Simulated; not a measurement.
# ScO3: results and run times by method

ScO3 has 4 atoms, and is taken here as neutral and with spin multiplicity 2. A run at the CCSD(T)/def2-TZVPP level (157 basis functions) took 2.2 min, on 4 threads of an Arm Neoverse V1, building on an earlier run. Every run below took under five minutes.

Neighbour distances: Sc–O 1.68 to 2.09 Å, O–O 1.33 Å. Single points, computed with an electronic-structure code. Settings: unrestricted; no search from other starts. Hardware for each run: 4 threads of an Arm Neoverse V1.

| Method | Basis | Energy (hartree) | Correlation energy (hartree) | Wall time | Notes |
| --- | --- | --- | --- | --- | --- |
| LDA | def2-TZVP (138 functions) | −982.94912 | – | 0.95 s | started from an earlier run |
| PBE-D4 | def2-TZVP (138 functions) | −986.03190 | – | 2.0 s | started from an earlier run |
| r²SCAN-D4 | def2-TZVP (138 functions) | −986.32593 | – | 4.6 s | started from an earlier run |
| HF | 6-31G (54 functions) | −984.16281 | – | 0.45 s |  |
| BHLYP-D4 | def2-TZVP (138 functions) | −986.31115 | – | 3.7 s | started from an earlier run |
| PBE0-D4 | def2-TZVP (138 functions) | −986.02635 | – | 2.5 s | started from an earlier run |
| ωB97X-V | def2-TZVP (138 functions) | −986.26103 | – | 16 s | started from an earlier run |
| PBE-QIDH | def2-TZVP (138 functions) | −985.86742 | – | 4.5 s | 8 frozen orbitals; started from an earlier run |
| MP2 | def2-TZVP (138 functions) | −985.39377 | −0.99935 | 1.9 s | 8 frozen orbitals; started from an earlier run |
| RPA@PBE | def2-TZVP (138 functions) | −985.80227 | −1.49892 | 3.3 s | 8 frozen orbitals; started from an earlier run |
| CCSD(T) | def2-TZVPP (157 functions) | −985.44945 | −1.05176 | 2.2 min | 8 frozen orbitals; started from an earlier run |

No ratio to PBE-D4/def2-TZVP is drawn for the higher levels, because of different settings or a start from an earlier run.

The CCSD(T)/def2-TZVPP run was launched with `dft run in.yaml --threads 4 --pin off --events-out ev --progress --plain --max-ram 3916MiB`.

Times are wall-clock times, each measured once on a host shared with other jobs, which makes it rough. The times of the program are those of a development build of December 2026. Results belong to these settings; their convergence is not shown here.
